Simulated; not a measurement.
BrF3 at 2 levels of theory: results, times and hardware

The system is a crystal of composition BrF3. A relaxation of cell and atoms at the r²SCAN+rVV10 level (8 atoms, 4×8×4 k mesh) needed 3.3 min, on 2 threads of an AMD EPYC 7R13 (Zen 3). Every run below took under five minutes.

Starting cell: 8 atoms, space group P2_1/m, edges of 5.507, 3.302 and 6.910 Å, angles of 90°, 101° and 90°, 15.42 Å³ per atom. Relaxation of cell and atoms, run with an electronic-structure code. Settings: plane waves to 500 eV with PAW; a 4×8×4 k mesh; no spin polarisation. r²SCAN+rVV10 took 3.3 min on 2 threads of an AMD EPYC 7R13 (Zen 3). Result: relaxed volume 13.32 Å³/atom, no gap.

Starting cell: 8 atoms, space group P2_1/m, edges of 4.704, 3.193 and 8.387 Å, angles of 90°, 96.8° and 90°, 15.64 Å³ per atom. Relaxation of cell and atoms, computed with an electronic-structure code. Settings: plane waves to 420 eV with PAW; a 4×6×4 k mesh; no spin polarisation. PBEsol took 2.4 min on 2 threads of an AMD EPYC 7R13 (Zen 3). Result: relaxed volume 15.42 Å³/atom, no gap.

The r²SCAN+rVV10 run was launched with:
    dft run input.yaml --threads 2 --pin off --max-ram 29491MiB --backend cpu --events-out ev --progress --plain --runs-dir out

Each time is the wall time of a single run on a shared host, where other jobs can slow it. The program was a development build of December 2026, and later builds may differ in speed. Results belong to these settings; their convergence is not shown here.
